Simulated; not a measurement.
# How long does CCSD(T) take for Na2Pb4?

Na2Pb4 has 6 atoms, and is taken here as neutral and with spin multiplicity 1. A run at the CCSD(T)/def2-SVP level (134 basis functions) took 61 s, on 4 threads of an Arm Neoverse V2, building on an earlier run. Every run below took under five minutes.

Neighbour distances: Pb–Pb 2.96 to 3.64 Å, Na–Pb 3.18 to 3.57 Å. Single points, computed with an electronic-structure code. Settings: no search from other starts; core potential; started from an earlier run. Each one ran with 4 threads of an Arm Neoverse V2.

| Method | Basis | Energy (hartree) | Correlation energy (hartree) | HOMO–LUMO gap (eV) | Dipole (D) | Wall time | Notes |
| --- | --- | --- | --- | --- | --- | --- | --- |
| PBE-D4 | def2-TZVP (264 functions) | −1096.20503 | – | 0.89 | 5.52 | 5.5 s | also forces |
| B97M-V | def2-TZVP (264 functions) | −1096.17973 | – | 0.95 | – | 19 s |  |
| r²SCAN-D4 | def2-TZVP (264 functions) | −1096.58764 | – | 1.03 | – | 10 s |  |
| HSE06-D4 | def2-TZVP (264 functions) | −1096.08538 | – | 1.34 | – | 8.5 s |  |
| PBE0-D4 | def2-TZVP (264 functions) | −1096.09567 | – | 2.03 | – | 11 s |  |
| ωB97M-V | def2-TZVP (264 functions) | −1095.94234 | – | 4.98 | – | 31 s |  |
| MP2 | def2-TZVP (264 functions) | −1093.22134 | −2.03004 | – | – | 14 s | 18 frozen orbitals |
| CCSD(T) | def2-SVP (134 functions) | −1091.55240 | −0.49267 | – | – | 61 s | 18 frozen orbitals |

No ratio to PBE-D4/def2-TZVP is drawn for the higher levels, since the runs differ in settings.

The CCSD(T)/def2-SVP run was launched with `dft run in.yaml --threads 4 --pin off --events-out ev --progress --plain --max-ram 4787MiB`.

Times are wall-clock times, each measured once on a host shared with other jobs, which makes it rough. The times of the program are those of a development build of December 2026. The results hold for the settings shown, and need not be converged.
